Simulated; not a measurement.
# How long does CCSD(T) take for ZnBH3S?

ZnBH3S (SMILES [BH2][Zn][SH]) has 6 atoms, and is taken here as neutral and with spin multiplicity 1. A run at the CCSD(T)/def2-TZVPP level (179 basis functions) needed 44 s, on 2 threads of an Arm Neoverse V2. Every run below took under a minute.

Neighbour distances: Zn–S 2.18 Å, Zn–B 2.06 Å, S–H 1.34 Å, B–H 1.20 Å. Single points, run with an electronic-structure code. Settings: def2-TZVPP (179 functions). Each one ran with 2 threads of an Arm Neoverse V2.
- PBE-D4: 1.9 s; energy −2203.76391 hartree
- r²SCAN-D4: 4.4 s; energy −2204.18776 hartree
- B3LYP-D4: 3.1 s; energy −2204.33303 hartree
- PBE0-D4: 2.9 s; energy −2203.82281 hartree, HOMO–LUMO gap 4.46 eV
- ωB97M-V: 8.5 s; energy −2204.10814 hartree
- CCSD(T) (15 frozen orbitals): 44 s; energy −2202.57713 hartree, correlation energy −0.80074 hartree

On like hardware and at like settings, r²SCAN-D4 took about 2.3 times as long as PBE-D4, ωB97M-V about 4.4 times and CCSD(T) about 22 times.

The CCSD(T) run was launched with `dft run in.yaml --threads 2 --pin off --events-out ev --progress --plain --max-ram 4352MiB`.

Each time is the wall time of a single run on a host shared with other jobs, which makes it rough. The program was a development build of December 2026, and later builds may differ in speed. Unless noted, its times include a search for a lower state from other starts. The results hold for the settings shown, and need not be converged.
